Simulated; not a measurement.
# What PBE and CCSD(T) cost for SnH2S

SnH2S has 4 atoms, and is taken here as neutral and with spin multiplicity 1. A run at the CCSD(T)/def2-TZVPP level (120 basis functions) needed 5.5 s, on 4 threads of an Intel Xeon at 2.5 GHz. Every run below took under ten seconds.

Neighbour distances: Sn–S 2.20 Å, Sn–H 1.71 Å. The geometry need not be a minimum. Single points, run with an electronic-structure code. Settings: core potential. Each run used 4 threads of an Intel Xeon at 2.5 GHz.

| Method | Basis | Energy (hartree) | Correlation energy (hartree) | HOMO–LUMO gap (eV) | Wall time | Notes |
| --- | --- | --- | --- | --- | --- | --- |
| LDA | def2-TZVPP (120 functions) | −611.96571 | – | – | 0.71 s |  |
| PBE-D4 | def2-TZVPP (120 functions) | −613.51773 | – | – | 1.1 s |  |
| B97M-V | def2-TZVPP (120 functions) | −613.59366 | – | – | 2.6 s |  |
| r²SCAN-D4 | def2-TZVPP (120 functions) | −613.74257 | – | – | 2.1 s |  |
| B3LYP-D4 | def2-TZVPP (120 functions) | −613.78787 | – | – | 1.4 s |  |
| PBE0-D4 | def2-TZVPP (120 functions) | −613.55635 | – | 3.96 | 1.4 s |  |
| ωB97M-V | def2-TZVPP (120 functions) | −613.61094 | – | – | 3.7 s |  |
| PBE-QIDH | def2-TZVPP (120 functions) | −613.26885 | – | – | 2.8 s | 9 frozen orbitals |
| MP2 | def2-QZVPP (212 functions) | −612.77488 | −0.72092 | – | 9.5 s | 9 frozen orbitals |
| RPA@PBE | def2-TZVPP (120 functions) | −612.76847 | −0.76459 | – | 3.0 s | 9 frozen orbitals |
| CCSD(T) | def2-TZVPP (120 functions) | −612.57193 | −0.53113 | – | 5.5 s | 9 frozen orbitals |

With matching settings and hardware, PBE-QIDH/def2-TZVPP took about 2.6 times as long as PBE-D4/def2-TZVPP, RPA@PBE/def2-TZVPP about 2.8 times and CCSD(T)/def2-TZVPP about 5.2 times. No ratio to PBE-D4/def2-TZVPP is drawn for MP2/def2-QZVPP, since the runs differ in settings.

The CCSD(T)/def2-TZVPP run was launched with `dft run in.yaml --threads 4 --pin off --events-out ev --progress --plain --max-ram 9574MiB`.

Each time is the wall time of a single run on a shared host, where other jobs can slow it. The times of the program are those of a development build of December 2026. Unless noted, its times include a search for a lower state from other starts. The results hold for the settings shown, and need not be converged.
